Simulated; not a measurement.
# The cost of calculations on InPHO2

InPHO2 has 5 atoms, and is taken here with a charge of −1 and with spin multiplicity 1. A run at the CCSD(T)/def2-SVPD level (110 basis functions) needed 15 s, on 2 threads of an Intel Xeon Platinum 8259CL (Cascade Lake). Every run below took under a minute.

Neighbour distances: P–O 1.53 Å, In–H 1.89 Å. No bond of normal length joins InH and PO2, which come within 2.60 Å. Single points, computed with an electronic-structure code. Settings: core potential. Each one ran with 2 threads of an Intel Xeon Platinum 8259CL (Cascade Lake).

| Method | Basis | Energy (hartree) | Correlation energy (hartree) | HOMO–LUMO gap (eV) | Wall time | Notes |
| --- | --- | --- | --- | --- | --- | --- |
| PBE0 | def2-TZVPD (188 functions) | −682.45861 | – | 3.53 | 5.7 s | also forces |
| MP2 | def2-TZVPPD (201 functions) | −681.36213 | −0.92198 | – | 7.8 s | 11 frozen orbitals |
| CCSD(T) | def2-SVPD (110 functions) | −680.77947 | −0.65833 | – | 15 s | 11 frozen orbitals |

No ratio to PBE0/def2-TZVPD is drawn for MP2/def2-TZVPPD or CCSD(T)/def2-SVPD, since the runs differ in settings.

The CCSD(T)/def2-SVPD run was launched with `dft run input.yaml --threads 2 --pin off --max-ram 4350MiB --events-out events.jsonl --progress --plain --runs-dir runs`.

Times are wall-clock times, each measured once on a shared host, where other jobs can slow it. The program was a development build of December 2026, and later builds may differ in speed. Unless noted, its times include a search for a lower state from other starts. Results belong to these settings; their convergence is not shown here.
